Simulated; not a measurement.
# How long does r²SCAN take for CH4AlBF2Mg?

CH4AlBF2Mg has 10 atoms, and is taken here as neutral and with spin multiplicity 1. A run at the r²SCAN-D4/def2-SVP level (112 basis functions) took 2.7 s, on 2 threads of an Arm Neoverse V1.

Neighbour distances include: Mg–Al 2.74 Å, Al–F 1.67 to 1.79 Å, Mg–F 1.91 Å, Al–C 2.10 Å. Single points, computed with an electronic-structure code. Each run used 2 threads of an Arm Neoverse V1.

| Method | Basis | Energy (hartree) | Wall time | Notes |
| --- | --- | --- | --- | --- |
| r²SCAN-D4 | def2-SVP (112 functions) | −707.15324 | 2.7 s | no search from other starts |
| HF | STO-3G (42 functions) | −696.39802 | 0.20 s |  |

No ratio is drawn from the two times, since the runs differ in settings.

The r²SCAN-D4/def2-SVP run was launched with `dft run input.yaml --threads 2 --pin off --max-ram 4350MiB --events-out events.jsonl --progress --plain --runs-dir runs`.

Times are wall-clock times, each measured once on a host shared with other jobs, which makes it rough. The times of the program are those of a development build of December 2026. Unless noted, its times include a search for a lower state from other starts. The results hold for the settings shown, and need not be converged.
